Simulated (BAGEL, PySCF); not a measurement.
# Timings for CH4AlClS: HF and CCSD(T)

CH4AlClS has 8 atoms, and is taken here with a charge of +1 and with spin multiplicity 2. A run at the CCSD(T)/6-31G* level (76 basis functions) needed 1.8 min in PySCF, on 1 thread of an Arm Neoverse V1. Every run below took under five minutes.

Neighbour distances include: Al–Cl 2.10 Å, Al–S 2.18 Å, Al–C 1.93 Å, S–H 1.34 Å. Single point, run with PySCF 2.14.0. Settings: 6-31G* (76 functions); unrestricted. CCSD(T) (16 frozen orbitals) took 1.8 min on 1 thread of an Arm Neoverse V1. Result: energy −1139.32666 hartree, correlation energy −0.48244 hartree.

The T1 diagnostic reaches 0.063, so coupled cluster is less dependable here than usual.

The geometry is the same as above. Single point, computed with BAGEL 1.2.2. Settings: 6-31G* (76 functions); restricted open-shell; density fitting with qzvpp-jkfit. HF took 2.6 s on 1 thread of an Intel Xeon 6975P-C (Granite Rapids). Result: energy −1138.88061 hartree.

The CCSD(T) run was launched with `OMP_NUM_THREADS=1 python input.py`.

Times are wall-clock times, each measured once on a shared host, where other jobs can slow it. Results belong to these settings; their convergence is not shown here.
